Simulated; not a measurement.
# GaPN: results and run times by method

GaPN has 3 atoms, and is taken here as neutral and with spin multiplicity 6, which need not be its ground state. A run at the CCSD(T)/cc-pVDZ level (59 basis functions) took 2.2 s, on 1 thread of an AMD EPYC 7R43 (Zen 3). Every run below took under a minute.

Neighbour distances: Ga–P 2.17 Å, Ga–N 1.84 Å. Single points, run with an electronic-structure code. Hardware for each run: 1 thread of an AMD EPYC 7R43 (Zen 3).

| Method | Basis | Energy (hartree) | Correlation energy (hartree) | Wall time | Notes |
| --- | --- | --- | --- | --- | --- |
| PBE | cc-pVDZ (59 functions) | −2320.14976 | – | 11 s | unrestricted |
| r²SCAN | cc-pVDZ (59 functions) | −2320.59724 | – | 38 s | unrestricted |
| HF | cc-pVDZ (59 functions) | −2318.23389 | – | 13 s | unrestricted |
| B3LYP | cc-pVDZ (59 functions) | −2320.72734 | – | 8.0 s | unrestricted |
| HSE06 | cc-pVDZ (59 functions) | −2320.21248 | – | 9.0 s | unrestricted |
| ωB97M-V | cc-pVDZ (59 functions) | −2320.52176 | – | 19 s | unrestricted |
| B2PLYP | cc-pVDZ (59 functions) | −2320.06416 | – | 12 s | 20 frozen orbitals; unrestricted |
| MP2 | STO-3G (32 functions) | −2291.55080 | −0.03319 | 9.5 s | 20 frozen orbitals; unrestricted; also forces |
| RPA@PBE | cc-pVDZ (59 functions) | −2318.61493 | −0.42178 | 19 s | 20 frozen orbitals; unrestricted |
| CCSD(T) | cc-pVDZ (59 functions) | −2318.49569 | −0.27662 | 2.2 s | 20 frozen orbitals; restricted open-shell; no search from other starts |

No ratio to PBE/cc-pVDZ is drawn for the higher levels, because of different settings or searches for a lower state. ⟨S²⟩ of the unrestricted determinant reaches 9.31, against 8.75 for a pure spin state.

The CCSD(T)/cc-pVDZ run was launched with `dft run in.yaml --threads 1 --pin off --events-out ev --progress --plain --max-ram 2393MiB`.

Each time is the wall time of a single run on a host shared with other jobs, which makes it rough. The program was a development build of December 2026, and later builds may differ in speed. Unless noted, its times include a search for a lower state from other starts. Results belong to these settings; their convergence is not shown here.
